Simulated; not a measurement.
CH4B2N at 6 levels of theory: results, times and hardware

CH4B2N has 8 atoms, and is taken here with a charge of −1 and with spin multiplicity 1. A run at the CCSD(T)/def2-TZVPPD level (216 basis functions) needed 75 s, on 2 threads of an Arm Neoverse V2. Every run below took under five minutes.

Neighbour distances: C–N 1.32 Å, B–N 1.55 Å, B–C 1.56 Å, B–H 1.22 Å. Single points, computed with an electronic-structure code. Settings: def2-TZVPPD (216 functions). Hardware for each run: 2 threads of an Arm Neoverse V2.

Method     Energy (hartree)  Correlation energy (hartree)  HOMO–LUMO gap (eV)  Wall time  Notes
PBE-D4     −144.79746        –                             –                   2.4 s
r²SCAN-D4  −144.90435        –                             –                   4.8 s
B3LYP-D4   −145.01578        –                             –                   3.6 s
PBE0-D4    −144.81164        –                             5.56                3.2 s
ωB97M-V    −144.93152        –                             –                   10 s
CCSD(T)    −144.66142        −0.65520                      –                   75 s       4 frozen orbitals

At the same numerical settings on the same kind of machine, r²SCAN-D4 took about 2.0 times as long as PBE-D4, ωB97M-V about 4.3 times and CCSD(T) about 32 times.

The CCSD(T) run was launched with:
    dft run in.yaml --threads 2 --pin off --events-out ev --progress --plain --max-ram 4352MiB

Times are wall-clock times, each measured once on a host shared with other jobs, which makes it rough. The times of the program are those of a development build of December 2026. Unless noted, its times include a search for a lower state from other starts. The results hold for the settings shown, and need not be converged.
